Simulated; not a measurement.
# The cost of calculations on CH5FN2

CH5FN2 has 9 atoms, and is taken here as neutral and with spin multiplicity 1. A run at the CCSD(T)/def2-TZVPP level (194 basis functions) finished in 43 s, on 4 threads of a virtual AMD Turin. Every run below took under a minute.

Neighbour distances: C–N 1.28 to 1.34 Å, F–H 0.99 Å, N–H 1.00 to 1.01 Å, C–H 1.09 Å. No bond of normal length joins HF and CH4N2, which come within 1.54 Å. The geometry need not be a minimum. Single points, run with an electronic-structure code. Hardware for each run: 4 threads of a virtual AMD Turin.

| Method | Basis | Energy (hartree) | Correlation energy (hartree) | HOMO–LUMO gap (eV) | Wall time | Notes |
| --- | --- | --- | --- | --- | --- | --- |
| BLYP-D4 | def2-TZVPP (194 functions) | −250.54153 | – | – | 1.3 s |  |
| PBE-D4 | def2-TZVPP (194 functions) | −250.31784 | – | – | 1.2 s |  |
| B97M-V | def2-TZVPP (194 functions) | −250.52755 | – | – | 3.1 s |  |
| r²SCAN-D4 | def2-TZVPP (194 functions) | −250.46273 | – | – | 2.0 s |  |
| HF | STO-3G (25 functions) | −245.72750 | – | – | 0.26 s |  |
| B3LYP-D4 | def2-TZVPP (194 functions) | −250.60299 | – | – | 1.7 s |  |
| PBE0-D4 | def2-TZVPP (194 functions) | −250.32157 | – | 7.83 | 1.5 s |  |
| ωB97M-V | def2-TZVPP (194 functions) | −250.49728 | – | – | 3.1 s |  |
| PBE-QIDH | def2-TZVPP (194 functions) | −250.28272 | – | – | 2.8 s | 4 frozen orbitals |
| MP2 | def2-QZVPP (378 functions) | −250.16750 | −0.92521 | – | 14 s | 4 frozen orbitals |
| RPA@PBE | def2-TZVPP (194 functions) | −250.52121 | −1.33624 | – | 2.5 s | 4 frozen orbitals |
| CCSD(T) | def2-TZVPP (194 functions) | −250.13955 | −0.90901 | – | 43 s | 4 frozen orbitals |

With matching settings and hardware, PBE-QIDH/def2-TZVPP took about 2.4 times as long as PBE-D4/def2-TZVPP, RPA@PBE/def2-TZVPP about 2.1 times and CCSD(T)/def2-TZVPP about 37 times. No ratio to PBE-D4/def2-TZVPP is drawn for MP2/def2-QZVPP, since the runs differ in settings.

The CCSD(T)/def2-TZVPP run was launched with `dft run in.yaml --threads 4 --pin off --events-out ev --progress --plain --max-ram 9574MiB`.

Each time is the wall time of a single run on a host shared with other jobs, which makes it rough. The program was a development build of December 2026, and later builds may differ in speed. Unless noted, its times include a search for a lower state from other starts. Results belong to these settings; their convergence is not shown here.
